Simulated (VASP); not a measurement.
# What PBE and r²SCAN cost for Ru5Rh

The system is a slab of composition Ru5Rh. A run at the r²SCAN-D3(BJ)+U level (6 atoms, 12×8×1 k mesh) took 25 min in VASP, with 1 MPI rank on an AMD EPYC (Zen 5).

Cell: 6 atoms, edges of 2.703, 4.264 and 21.463 Å, angles of 90°. Single point with forces, stress and fields on a grid, computed with VASP 6.6.1. Settings: plane waves to 440 eV with PAW (Rh_pv, Ru_pv); a 12×8×1 k mesh; no spin polarisation. r²SCAN-D3(BJ)+U (U = 8 eV on Rh) took 25 min with 1 MPI rank on an AMD EPYC (Zen 5). Result: no gap, largest force 0.392 eV/Å.

The time of r²SCAN-D3(BJ)+U includes a first step with PBE, which took 8.1 min.

Another structure of this composition: 6 atoms, edges of 2.721, 4.296 and 21.499 Å, angles of 90°. Single point with forces, stress and fields on a grid, run with VASP 6.6.1. Settings: plane waves to 520 eV with PAW (Rh_pv, Ru_pv); a 12×8×1 k mesh; no spin polarisation. PBE took 8.5 min with 1 MPI rank on an AMD EPYC 9R45 (Zen 5). Result: no gap, largest force 0.395 eV/Å.

Each step of the r²SCAN-D3(BJ)+U run was launched with `mpirun -np 1 vasp_std > vasp.out`.

Each time is the wall time of a single run on a host shared with other jobs, which makes it rough. Results belong to these settings; their convergence is not shown here.
